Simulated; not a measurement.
# The cost of calculations on Mg2HgSe3

The system is a crystal of composition Mg2HgSe3. A run at the HSE06 level (6 atoms, 6×6×2 k mesh) took 2.2 min, on 4 threads of an Arm Neoverse V2. Every run below took under five minutes.

Cell: 6 atoms, space group P3m1, edges of 4.271, 4.271 and 10.393 Å, angles of 90°, 90° and 120°, 27.36 Å³ per atom. Single points with forces, stress and bands on a path, computed with an electronic-structure code. Settings: no spin polarisation. Each run used 4 threads of an Arm Neoverse V2.

| Method | Basis | k mesh | Gap (eV) | Pressure (GPa) | Largest force (eV/Å) | Wall time | Notes |
| --- | --- | --- | --- | --- | --- | --- | --- |
| PBE | PAW, 420 eV | 12×12×4 | 0.63 | 1.3 | 0.042 | 21 s |  |
| r²SCAN | PAW, 500 eV | 12×12×4 | 1.02 | 0.0 | 0.008 | 33 s | also fields on a grid |
| HSE06 | PAW, 420 eV | 6×6×2 | 1.46 | 0.0 | 0.063 | 2.2 min |  |
| PBE0 | PAW, 420 eV | 6×6×2 | 2.07 | 0.0 | 0.068 | 2.1 min |  |

No ratio to PBE is drawn for r²SCAN, HSE06 or PBE0, since the runs differ in settings.

Starting cell: 6 atoms, space group P3m1, edges of 4.313, 4.313 and 10.482 Å, angles of 90°, 90° and 120°, 28.14 Å³ per atom. Relaxation of cell and atoms, run with an electronic-structure code. Settings: plane waves to 500 eV with PAW; a 6×6×2 k mesh; no spin polarisation. r²SCAN took 20 s on 4 threads of an Arm Neoverse V2. Result: relaxed volume 27.36 Å³/atom, gap 1.02 eV.

The HSE06 run was launched with `dft run input.yaml --threads 4 --pin off --max-ram 5529MiB --backend cpu --events-out ev --progress --plain --runs-dir out`.

Each time is the wall time of a single run on a host shared with other jobs, which makes it rough. The program was a development build of December 2026, and later builds may differ in speed. Gaps are read on the k mesh, which can miss the band edges. The results hold for the settings shown, and need not be converged.
